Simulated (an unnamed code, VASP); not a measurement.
# How long does HSE06 take for LuGaAs2?

The system is a crystal of composition LuGaAs2. A run at the HSE06 level (4 atoms, 4×4×2 k mesh) finished in 62 min in VASP, with 1 MPI rank on an AMD EPYC (Zen 5).

Cell: 4 atoms, space group P4/mmm, edges of 3.898, 3.898 and 5.712 Å, angles of 90°, 21.69 Å³ per atom. Single points with forces and stress, computed with VASP 6.6.1. Settings: plane waves to 520 eV with PAW (As, Ga_d, Lu); no spin polarisation.
- PBE (4×4×4 shifted mesh): 52 s with 1 MPI rank on an Intel Xeon Platinum 8259CL (Cascade Lake); no gap, pressure 1.6 GPa
- r²SCAN (6×6×4 mesh): 5.5 min with 1 MPI rank on an Intel Xeon Platinum 8375C (Ice Lake); no gap, pressure 0.3 GPa
- HSE06 (4×4×2 mesh): 62 min with 1 MPI rank on an AMD EPYC (Zen 5); no gap, pressure 1.4 GPa

No ratio to PBE is drawn for r²SCAN or HSE06, since the runs differ in hardware and settings. The times of r²SCAN and HSE06 include a first step with PBE, which took 66 s and 26 s.

Starting cell: 4 atoms, space group P4/mmm, edges of 3.928, 3.928 and 5.756 Å, angles of 90°, 22.20 Å³ per atom. Relaxation of cell and atoms, computed with the unnamed code. Further output: fields on a grid. Settings: plane waves to 500 eV with PAW; a 6×6×4 k mesh; no spin polarisation; r²SCAN. Result: relaxed volume 21.69 Å³/atom, no gap.

Each step of the HSE06 run was launched with `mpirun -np 1 vasp_std > vasp.out`.

Each time is the wall time of a single run on a host shared with other jobs, which makes it rough. The unnamed code was a development build of December 2026. The 4×4×2 mesh is coarse, and a denser one would cost more. The results hold for the settings shown, and need not be converged.
